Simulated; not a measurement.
# Timings for TaN2: PBE, CCSDT(Q) and more

TaN2 has 3 atoms, and is taken here with a charge of +1 and with spin multiplicity 5, which need not be its ground state. A run at the CCSDT(Q)/def2-SVP level (60 basis functions) took 7.5 s, on one NVIDIA H100 GPU and 2 threads of an AMD EPYC 7R13 (Zen 3). Every run below took under a minute.

Neighbour distances: Ta–N 1.90 Å, N–N 1.20 Å. Single points, computed with an electronic-structure code. Settings: def2-SVP (60 functions); unrestricted; core potential.

| Method | Energy (hartree) | Correlation energy (hartree) | Wall time | Hardware | Notes |
| --- | --- | --- | --- | --- | --- |
| PBE | −165.95766 | – | 6.0 s | 1 thread, AMD EPYC 7R13 (Zen 3) |  |
| r²SCAN | −166.01746 | – | 17 s | 1 thread, AMD EPYC 7R13 (Zen 3) | also forces |
| HF | −164.90720 | – | 2.4 s | 1 thread, AMD EPYC 7R13 (Zen 3) |  |
| B3LYP | −166.05313 | – | 2.4 s | 1 thread, AMD EPYC 7R13 (Zen 3) |  |
| PBE0 | −165.90491 | – | 2.8 s | 1 thread, AMD EPYC 7R13 (Zen 3) | also forces |
| ωB97M-V | −165.91347 | – | 12 s | 1 thread, AMD EPYC 7R13 (Zen 3) | also forces |
| PBE-QIDH | −165.66456 | – | 4.9 s | 1 thread, AMD EPYC 7R13 (Zen 3) | 6 frozen orbitals |
| RPA@PBE | −165.43992 | −0.59130 | 11 s | 1 thread, AMD EPYC 7R13 (Zen 3) | 6 frozen orbitals |
| CCSD(T) | −165.27959 | −0.37239 | 21 s | 1 thread, AMD EPYC 7R13 (Zen 3) | 6 frozen orbitals; also forces |
| CCSDT(Q) | −165.28341 | −0.37621 | 7.5 s | 1 × NVIDIA H100 + 2 threads, AMD EPYC 7R13 (Zen 3) | 6 frozen orbitals |

No ratio to PBE is drawn for the higher levels, because of different hardware or settings or searches for a lower state. ⟨S²⟩ of the unrestricted determinant reaches 6.49, against 6.00 for a pure spin state. CCSDT(Q) lies 3.82 millihartree below CCSD(T). The T1 diagnostic reaches 0.063, so coupled cluster is less dependable here than usual.

The CCSDT(Q) run was launched with `dft run in.yaml --threads 2 --pin off --events-out ev --progress --plain --max-ram 15360MiB --backend cuda --devices 0, --max-vram 18GiB`.

Each time is the wall time of a single run on a host shared with other jobs, which makes it rough. Other jobs may have used the GPU too. The program was a development build of December 2026, and later builds may differ in speed. Unless noted, its times include a search for a lower state from other starts. Results belong to these settings; their convergence is not shown here.
